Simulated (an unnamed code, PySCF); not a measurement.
# Timings for C3H4F: r²SCAN and more

C3H4F (SMILES [CH-]=CCF) has 8 atoms, and is taken here with a charge of −1 and with spin multiplicity 1.

Neighbour distances: C–F 1.44 Å, C–C 1.34 to 1.51 Å, C–H 1.10 to 1.15 Å. Single points, run with the unnamed code. Hardware for each run: 2 threads of an Arm Neoverse N1.

| Method | Basis | Energy (hartree) | Wall time | Notes |
| --- | --- | --- | --- | --- |
| r²SCAN-D4 | def2-SVPD (115 functions) | −216.21564 | 3.0 s | no search from other starts |
| HF | STO-3G (24 functions) | −212.28060 | 0.16 s |  |

No cost ratio is given, since the runs differ in settings.

Another geometry was used too. Neighbour distances: C–F 1.39 Å, C–C 1.35 to 1.51 Å, C–H 1.11 to 1.13 Å. NMR calculation, run with PySCF 2.14.0 (with in-house routines). Settings: pcSseg-1 (88 functions); density fitting; PBE0. Result: mean C shielding 34.4 ppm, mean H shielding 24.52 ppm, HOMO–LUMO gap 4.92 eV.

The r²SCAN-D4/def2-SVPD run was launched with `dft run input.yaml --threads 2 --pin off --max-ram 4350MiB --events-out events.jsonl --progress --plain --runs-dir runs`.

Times are wall-clock times, each measured once on a host shared with other jobs, which makes it rough. The times of the unnamed code are those of a development build of December 2026. Unless noted, its times include a search for a lower state from other starts. The results hold for the settings shown, and need not be converged.
